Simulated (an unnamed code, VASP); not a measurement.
Ga10Sb7As3: results and run times by method

The system is an interface cell of composition Ga10Sb7As3. A run at the HSE06 level (20 atoms, 4×4×1 k mesh) took 16 s in the unnamed code, on one NVIDIA GB200 GPU and 8 threads of an Arm Neoverse V2.

Cell: 20 atoms, edges of 4.002, 4.002 and 31.247 Å, angles of 90°. Single point with forces, populations and analysis of states, run with the unnamed code. Settings: plane waves to 420 eV with PAW; a 4×4×1 k mesh; no spin polarisation. HSE06 took 16 s on one NVIDIA GB200 GPU and 8 threads of an Arm Neoverse V2. Result: gap 0.84 eV, largest force 0.049 eV/Å.

The cell is the same as above. Single point with forces and stress, run with VASP 6.6.1. Settings: plane waves to 400 eV with PAW (As, Ga_d, Sb); a 6×6×1 k mesh; no spin polarisation; PBEsol. Result: no gap, largest force 0.007 eV/Å.

The HSE06 run was launched with:
    dft run in.yaml --threads 8 --pin off --max-ram 118750MiB --runs-dir r --events-out ev --progress --plain --backend cuda --devices 0, --max-vram 170GiB

Times are wall-clock times, each measured once on a shared host, where other jobs can slow it. Other jobs may have used the GPU too. The times of the unnamed code are those of a development build of December 2026. Gaps lie between the cell's highest filled and lowest empty level on the k mesh. Results belong to these settings; their convergence is not shown here.
